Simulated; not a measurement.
# LiGeSiH3ClF at 2 levels of theory: results, times and hardware

LiGeSiH3ClF has 8 atoms, and is taken here as neutral and with spin multiplicity 1. A run at the r²SCAN-D4/def2-SVP level (106 basis functions) finished in 2.1 s, on 2 threads of an Arm Neoverse V2. Every run below took under ten seconds.

Neighbour distances include: Ge–Cl 2.22 Å, Ge–F 2.05 Å, Li–Ge 2.91 Å, Li–Cl 2.42 Å. No bond of normal length joins LiGeSiH2ClF and H, which come within 2.00 Å. Single points, run with an electronic-structure code. Hardware for each run: 2 threads of an Arm Neoverse V2.
- r²SCAN-D4 (def2-SVP, 106 functions; no search from other starts): 2.1 s; energy −2935.24150 hartree
- HF (STO-3G, 49 functions): 0.22 s; energy −2899.09094 hartree

No ratio is drawn from the two times, since the runs differ in settings.

The r²SCAN-D4/def2-SVP run was launched with `dft run input.yaml --threads 2 --pin off --max-ram 4350MiB --events-out events.jsonl --progress --plain --runs-dir runs`.

Each time is the wall time of a single run on a shared host, where other jobs can slow it. The times of the program are those of a development build of December 2026. Unless noted, its times include a search for a lower state from other starts. The results hold for the settings shown, and need not be converged.
